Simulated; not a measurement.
# How long does CCSD(T) take for C5H6GeN2?

C5H6GeN2 (SMILES C#Cc1cn[n]([GeH3])c1) has 14 atoms, and is taken here as neutral and with spin multiplicity 1. A run at the CCSD(T)/def2-SVP level (160 basis functions) took 2.0 min, on 2 threads of an Arm Neoverse V2. Every run below took under five minutes.

Neighbour distances include: Ge–N 1.89 Å, N–N 1.36 Å, C–N 1.32 to 1.36 Å, C–C 1.21 to 1.43 Å. Single points, run with an electronic-structure code. Hardware for each run: 2 threads of an Arm Neoverse V2.

| Method | Basis | Energy (hartree) | Correlation energy (hartree) | Wall time | Notes |
| --- | --- | --- | --- | --- | --- |
| MP2 | def2-TZVPP (349 functions) | −2378.55054 | −1.43317 | 30 s | 16 frozen orbitals |
| CCSD(T) | def2-SVP (160 functions) | −2377.79839 | −1.28270 | 2.0 min | 16 frozen orbitals |

No ratio is drawn from the two times, since the runs differ in settings.

Another geometry was used too. Neighbour distances include: Ge–N 1.84 Å, N–N 1.34 Å, C–N 1.31 to 1.35 Å, C–C 1.20 to 1.41 Å. Single point, run with an electronic-structure code. Settings: def2-SVP (160 functions); no search from other starts. r²SCAN-D4 took 3.9 s on 2 threads of an Arm Neoverse V2. Result: energy −2379.89256 hartree, HOMO–LUMO gap 4.90 eV.

The CCSD(T)/def2-SVP run was launched with `dft run input.yaml --threads 2 --pin off --max-ram 5220MiB --events-out events.jsonl --progress --plain --runs-dir runs`.

Each time is the wall time of a single run on a shared host, where other jobs can slow it. The times of the program are those of a development build of December 2026. Unless noted, its times include a search for a lower state from other starts. Results belong to these settings; their convergence is not shown here.
